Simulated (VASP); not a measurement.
# CrSi32: results and run times by method

The system is a supercell of composition CrSi32 with a charge of +1 per cell. A run at the PBE0 level (33 atoms, 1×1×1 k mesh) finished in 15 min in VASP, with 1 MPI rank on an Intel Xeon Platinum 8488C (Sapphire Rapids).

Starting cell: 33 atoms, edges of 9.474 Å, angles of 109.5°, 19.84 Å³ per atom. Relaxation of the atoms, run with VASP 6.6.1. Further output: populations. Settings: plane waves to 450 eV with PAW (Cr_pv, Si); a 1×1×1 k mesh; spin-polarised; total moment held. PBE took 2.8 min on one NVIDIA H100 GPU and 1 MPI rank on an AMD EPYC 7R13 (Zen 3). Result: net moment 1.00 μB.

A busy host probably lengthened the run of PBE.

Cell: 33 atoms, edges of 9.474 Å, angles of 109.5°, 19.84 Å³ per atom. Its atoms' positions may differ from those above. Single point with forces, stress and populations, run with VASP 6.6.1. Settings: plane waves to 400 eV with PAW (Cr_pv, Si); a 1×1×1 k mesh; spin-polarised; total moment held. PBE0 (PRECFOCK = Fast) took 15 min with 1 MPI rank on an Intel Xeon Platinum 8488C (Sapphire Rapids). Result: largest force 0.412 eV/Å, net moment 1.00 μB.

The time of PBE0 includes a first step with PBE, which took 3.2 min.

Each step of the PBE0 run was launched with `mpirun -np 1 vasp_gam > vasp.out`.

Times are wall-clock times, each measured once on a shared host, where other jobs can slow it. Other jobs may have used the GPU too. The 1×1×1 mesh is coarse, and a denser one would cost more. The results hold for the settings shown, and need not be converged.
